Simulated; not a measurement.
# Timings for ZnAlNH: HF and r²SCAN

ZnAlNH (SMILES [AlH+][N-][Zn]) has 4 atoms, and is taken here as neutral and with spin multiplicity 2. A run at the r²SCAN-D4/def2-SVP level (68 basis functions) finished in 4.2 s, on 1 thread of an Intel Xeon Platinum 8259CL (Cascade Lake).

Neighbour distances: Zn–N 1.91 Å, Al–N 1.69 Å, Al–H 1.58 Å. Single points, run with an electronic-structure code. Settings: unrestricted. Hardware for each run: 1 thread of an Intel Xeon Platinum 8259CL (Cascade Lake).
- r²SCAN-D4 (def2-SVP, 68 functions; no search from other starts): 4.2 s; energy −2076.64686 hartree
- HF (STO-3G, 33 functions): 14 s; energy −2050.70492 hartree

No cost ratio is given, since the runs differ in settings. ⟨S²⟩ of the unrestricted determinant reaches 1.79, against 0.75 for a pure spin state.

The r²SCAN-D4/def2-SVP run was launched with `dft run input.yaml --threads 1 --pin off --max-ram 2610MiB --events-out events.jsonl --progress --plain --runs-dir runs`.

Each time is the wall time of a single run on a shared host, where other jobs can slow it. The times of the program are those of a development build of December 2026. Unless noted, its times include a search for a lower state from other starts. Results belong to these settings; their convergence is not shown here.
